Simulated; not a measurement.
# C2H8ClFSi2 at 2 levels of theory: results, times and hardware

C2H8ClFSi2 (SMILES F[SiH](Cl)CC[SiH3]) has 14 atoms, and is taken here as neutral and with spin multiplicity 3, which need not be its ground state. A run at the PBE0/def2-SVPD level (202 basis functions) finished in 40 s, on 4 threads of an Arm Neoverse V1. Every run below took under a minute.

Neighbour distances include: Si–Cl 2.07 Å, Si–F 1.62 Å, Si–C 1.86 to 1.89 Å, C–C 1.54 Å. Single point, run with an electronic-structure code. Settings: def2-SVPD (202 functions); unrestricted. PBE0 took 40 s on 4 threads of an Arm Neoverse V1. Result: energy −1218.87932 hartree.

Another geometry was used too. Neighbour distances include: Si–Cl 2.00 Å, Si–F 1.61 Å, Si–C 1.90 Å, C–C 1.53 Å. Single point, computed with an electronic-structure code. Settings: def2-SVP (136 functions); unrestricted; no search from other starts. r²SCAN-D4 took 4.2 s on 4 threads of an Arm Neoverse V1. Result: energy −1219.27440 hartree.

The PBE0/def2-SVPD run was launched with `dft run input.yaml --threads 4 --pin off --max-ram 7830MiB --events-out events.jsonl --progress --plain --runs-dir runs`.

Each time is the wall time of a single run on a shared host, where other jobs can slow it. The times of the program are those of a development build of December 2026. Unless noted, its times include a search for a lower state from other starts. Results belong to these settings; their convergence is not shown here.
